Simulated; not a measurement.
# The cost of calculations on B2SiH5F

B2SiH5F has 9 atoms, and is taken here with a charge of −1 and with spin multiplicity 2. A run at the PBE0/def2-TZVPD level (202 basis functions) finished in 14 s, on 2 threads of an Arm Neoverse V1. Every run below took under five minutes.

Neighbour distances include: B–Si 2.06 Å, B–F 1.26 Å, B–B 1.56 Å, Si–H 1.49 Å. Single point, computed with an electronic-structure code. Settings: def2-TZVPD (202 functions); unrestricted; no search from other starts. PBE0 took 14 s on 2 threads of an Arm Neoverse V1. Result: energy −441.80008 hartree.

Another geometry was used too. Neighbour distances include: B–Si 2.05 Å, B–F 1.26 Å, B–B 1.56 Å, Si–H 1.49 Å. Single point with forces, computed with an electronic-structure code. Settings: ANO-RCC-VTZP (194 functions); restricted open-shell. ωB97X took 91 s on 2 threads of an Arm Neoverse V1. Result: energy −442.76245 hartree.

The PBE0/def2-TZVPD run was launched with `dft run input.yaml --threads 2 --pin off --max-ram 4350MiB --events-out events.jsonl --progress --plain --runs-dir runs`.

Each time is the wall time of a single run on a shared host, where other jobs can slow it. The times of the program are those of a development build of December 2026. Unless noted, its times include a search for a lower state from other starts. The results hold for the settings shown, and need not be converged.
